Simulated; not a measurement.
Timings for Al4Ge: PBE, CCSD(T) and more

Al4Ge has 5 atoms, and is taken here as neutral and with spin multiplicity 1. A run at the CCSD(T)/def2-TZVPP level (216 basis functions) finished in 58 s, on 4 threads of an Arm Neoverse V2, building on an earlier run.

Neighbour distances: Al–Ge 2.45 to 2.62 Å, Al–Al 2.51 to 2.61 Å. Single points, computed with an electronic-structure code. Settings: no search from other starts. Hardware for each run: 4 threads of an Arm Neoverse V2.

Method     Basis                       Energy (hartree)  Correlation energy (hartree)  HOMO–LUMO gap (eV)  Dipole (D)  Wall time  Notes
PBE-D4     def2-TZVP (196 functions)   −3045.90913       –                             0.72                –           2.5 s      started from an earlier run
revPBE-D4  def2-TZVP (196 functions)   −3046.39486       –                             0.73                –           2.5 s      started from an earlier run
r²SCAN-D4  def2-TZVP (196 functions)   −3046.61635       –                             0.82                0.59        6.5 s      started from an earlier run; also forces
HF         6-31G (79 functions)        −3042.51861       –                             5.32                –           0.60 s
B3LYP-D4   6-31G (79 functions)        −3046.38301       –                             1.59                –           1.2 s
PBE0-D4    def2-TZVP (196 functions)   −3046.02675       –                             1.87                –           4.5 s      started from an earlier run
ωB97M-V    def2-TZVP (196 functions)   −3046.54306       –                             4.99                –           12 s       started from an earlier run
MP2        def2-TZVP (196 functions)   −3043.53102       −0.55017                      –                   –           4.3 s      29 frozen orbitals; started from an earlier run
RPA@PBE    def2-TZVP (196 functions)   −3043.79157       −0.87656                      –                   –           5.0 s      29 frozen orbitals; started from an earlier run
CCSD(T)    def2-TZVPP (216 functions)  −3043.58070       −0.59959                      –                   –           58 s       29 frozen orbitals; started from an earlier run

No ratio to PBE-D4/def2-TZVP is drawn for the higher levels, because of different settings or a start from an earlier run.

The CCSD(T)/def2-TZVPP run was launched with:
    dft run in.yaml --threads 4 --pin off --events-out ev --progress --plain --max-ram 4787MiB

Times are wall-clock times, each measured once on a shared host, where other jobs can slow it. The times of the program are those of a development build of December 2026. The results hold for the settings shown, and need not be converged.
